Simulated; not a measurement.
# The cost of calculations on BGeSi3H11

BGeSi3H11 (SMILES B[SiH2][SiH]([SiH3])[GeH3]) has 16 atoms, and is taken here as neutral and with spin multiplicity 1. A run at the CCSD(T)/def2-SVP level (155 basis functions) needed 71 s, on 2 threads of an Intel Xeon at 2.5 GHz (Skylake/Cascade Lake). Every run below took under five minutes.

Neighbour distances include: Ge–Si 2.41 Å, Si–Si 2.36 to 2.38 Å, B–Si 2.01 Å, Ge–H 1.54 to 1.55 Å. Single points, computed with an electronic-structure code. Hardware for each run: 2 threads of an Intel Xeon at 2.5 GHz (Skylake/Cascade Lake).
- MP2 (def2-TZVPP, 359 functions; 25 frozen orbitals): 43 s; energy −2973.99811 hartree, correlation energy −0.74370 hartree
- CCSD(T) (def2-SVP, 155 functions; 25 frozen orbitals): 71 s; energy −2973.38849 hartree, correlation energy −0.73168 hartree

No cost ratio is given, since the runs differ in settings.

Another geometry was used too. Neighbour distances include: Ge–Si 2.36 Å, Si–Si 2.33 to 2.36 Å, B–Si 1.93 Å, Ge–H 1.50 to 1.51 Å. Single point, computed with an electronic-structure code. Settings: def2-SVP (155 functions); no search from other starts. r²SCAN-D4 took 6.6 s on 2 threads of an Intel Xeon at 2.5 GHz (Skylake/Cascade Lake). Result: energy −2976.23128 hartree, HOMO–LUMO gap 3.86 eV.

The CCSD(T)/def2-SVP run was launched with `dft run input.yaml --threads 2 --pin off --max-ram 5220MiB --events-out events.jsonl --progress --plain --runs-dir runs`.

Each time is the wall time of a single run on a shared host, where other jobs can slow it. The times of the program are those of a development build of December 2026. Unless noted, its times include a search for a lower state from other starts. The results hold for the settings shown, and need not be converged.
